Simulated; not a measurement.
# C9H8O6W: results and run times by method

C9H8O6W has 24 atoms, and is taken here with a charge of −1 and with spin multiplicity 2. A run at the PBE0-D4/def2-SVP level (282 basis functions) finished in 12 s, on 4 threads of an Intel Xeon 6975P-C (Granite Rapids). Every run below took under a minute.

Neighbour distances include: W–O 2.28 Å, W–C 1.98 to 2.06 Å, C–O 1.15 to 1.45 Å, C–C 1.52 to 1.53 Å. Single points, computed with an electronic-structure code. Settings: def2-SVP (282 functions); unrestricted; no search from other starts; core potential. Each run used 4 threads of an Intel Xeon 6975P-C (Granite Rapids).

| Method | Energy (hartree) | Wall time | Notes |
| --- | --- | --- | --- |
| PBE-D4 | −864.95367 | 6.0 s | started from an earlier run |
| r²SCAN-D4 | −865.38606 | 12 s | started from an earlier run |
| PBE0-D4 | −864.87645 | 12 s |  |

No ratio to PBE-D4 is drawn for r²SCAN-D4 or PBE0-D4, because of different settings or a start from an earlier run. The highest filled level lies above zero in at least one run, where the extra charge is then held only by the finite basis.

The PBE0-D4 run was launched with `dft run in.yaml --threads 4 --pin off --events-out ev --progress --plain --max-ram 6963MiB`.

Times are wall-clock times, each measured once on a host shared with other jobs, which makes it rough. The times of the program are those of a development build of December 2026. The results hold for the settings shown, and need not be converged.
